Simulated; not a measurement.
# How long does r²SCAN take for NaYPd6O8?

The system is a crystal of composition NaYPd6O8. A run at the r²SCAN level (16 atoms, 6×6×6 k mesh) took 79 s, on 1 thread of an Arm Neoverse V2. Every run below took under five minutes.

Cell: 16 atoms, space group Pm-3, edges of 5.832 Å, angles of 90°, 12.40 Å³ per atom. Single points with forces, stress, populations and field gradients, computed with an electronic-structure code. Settings: a 6×6×6 k mesh; no spin polarisation. Each one ran with 1 thread of an Arm Neoverse V2.
- PBE (plane waves to 420 eV with PAW): 35 s; no gap, pressure −2.1 GPa, largest force 0.138 eV/Å
- r²SCAN (plane waves to 500 eV with PAW; also fields on a grid): 79 s; no gap, pressure −6.9 GPa, largest force 0.161 eV/Å

No cost ratio is given, since the runs differ in settings.

The r²SCAN run was launched with `dft run input.yaml --threads 1 --pin off --max-ram 2560MiB --backend cpu --events-out ev --progress --plain --runs-dir out`.

Each time is the wall time of a single run on a host shared with other jobs, which makes it rough. The times of the program are those of a development build of December 2026. Results belong to these settings; their convergence is not shown here.
